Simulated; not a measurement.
How long does CCSD(T) take for Bi3?

Bi3 has 3 atoms, and is taken here as neutral and with spin multiplicity 2. A run at the CCSD(T)/def2-SVP level (78 basis functions) took 11 s, on 4 threads of an Arm Neoverse V1, building on an earlier run.

Neighbour distances: Bi–Bi 2.71 Å. Single points, run with an electronic-structure code. Settings: unrestricted; no search from other starts; core potential; started from an earlier run. Hardware for each run: 4 threads of an Arm Neoverse V1.

Method      Basis                      Energy (hartree)  Correlation energy (hartree)  Dipole (D)  Wall time  Notes
PBE-D4      def2-TZVP (150 functions)  −644.04228        –                             0.01        12 s       also forces
r²SCAN-D4   def2-TZVP (150 functions)  −644.24664        –                             –           32 s
PBE0-D4     def2-TZVP (150 functions)  −643.95119        –                             –           10 s
r²SCANh-D4  def2-TZVP (150 functions)  −644.17534        –                             –           78 s
ωB97M-V     def2-TZVP (150 functions)  −643.71779        –                             –           2.4 min
CCSD(T)     def2-SVP (78 functions)    −641.03527        −0.33161                      –           11 s       12 frozen orbitals

No ratio to PBE-D4/def2-TZVP is drawn for the higher levels, since the runs differ in settings. ⟨S²⟩ of the unrestricted determinant reaches 2.04, against 0.75 for a pure spin state. The T1 diagnostic reaches 0.058, so coupled cluster is less dependable here than usual.

The CCSD(T)/def2-SVP run was launched with:
    dft run in.yaml --threads 4 --pin off --events-out ev --progress --plain --max-ram 3916MiB

Times are wall-clock times, each measured once on a shared host, where other jobs can slow it. The times of the program are those of a development build of December 2026. The results hold for the settings shown, and need not be converged.
